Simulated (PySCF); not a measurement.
# The cost of calculations on C5H11N

C5H11N (SMILES CCC1CCN1) has 17 atoms, and is taken here as neutral and with spin multiplicity 1. A TDDFT calculation at the PBE0/def2-SVPD level (208 basis functions) finished in 19 s in PySCF, on 1 thread of an Arm Neoverse V1. Every run below took under a minute.

Neighbour distances: C–N 1.46 to 1.47 Å, C–C 1.52 to 1.54 Å, N–H 1.01 Å, C–H 1.09 to 1.10 Å. TDDFT calculations with polarisability, computed with PySCF 2.14.0 (with in-house routines). Settings: def2-SVPD (208 functions); density fitting. Each one ran with 1 thread of an Arm Neoverse V1.

| Method | Lowest singlet excitation (eV) | HOMO–LUMO gap (eV) | Wall time | Notes |
| --- | --- | --- | --- | --- |
| PW91 | 4.99 | 4.91 | 31 s | 1 singlet and 5 triplets |
| PBE0 | 5.91 | 7.19 | 19 s | 1 singlet and 2 triplets |

No cost ratio is given, since the runs differ in settings.

Times are wall-clock times, each measured once on a host shared with other jobs, which makes it rough. Results belong to these settings; their convergence is not shown here.
